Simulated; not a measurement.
# Mg2RhAg at 2 levels of theory: results, times and hardware

The system is a crystal of composition Mg2RhAg. A relaxation of cell and atoms at the r²SCAN level (4 atoms, 12×12×12 k mesh) finished in 86 s, on 1 thread of an Arm Neoverse V1. Every run below took under five minutes.

Starting cell: 4 atoms, space group Fm-3m, edges of 4.545 Å, angles of 60°, 16.59 Å³ per atom. Relaxations of cell and atoms, run with an electronic-structure code. Settings: a 12×12×12 k mesh; no spin polarisation.

| Method | Basis | Relaxed volume (Å³/atom) | Gap (eV) | Wall time | Hardware |
| --- | --- | --- | --- | --- | --- |
| PBE | PAW, 420 eV | 16.55 | none | 46 s | 1 thread, Arm Neoverse N1 |
| r²SCAN | PAW, 500 eV | 16.08 | none | 86 s | 1 thread, Arm Neoverse V1 |

No cost ratio is given, since the runs differ in hardware and settings.

The r²SCAN run was launched with `dft run input.yaml --threads 1 --pin off --max-ram 2560MiB --backend cpu --events-out ev --progress --plain --runs-dir out`.

Each time is the wall time of a single run on a shared host, where other jobs can slow it. The times of the program are those of a development build of December 2026. Results belong to these settings; their convergence is not shown here.
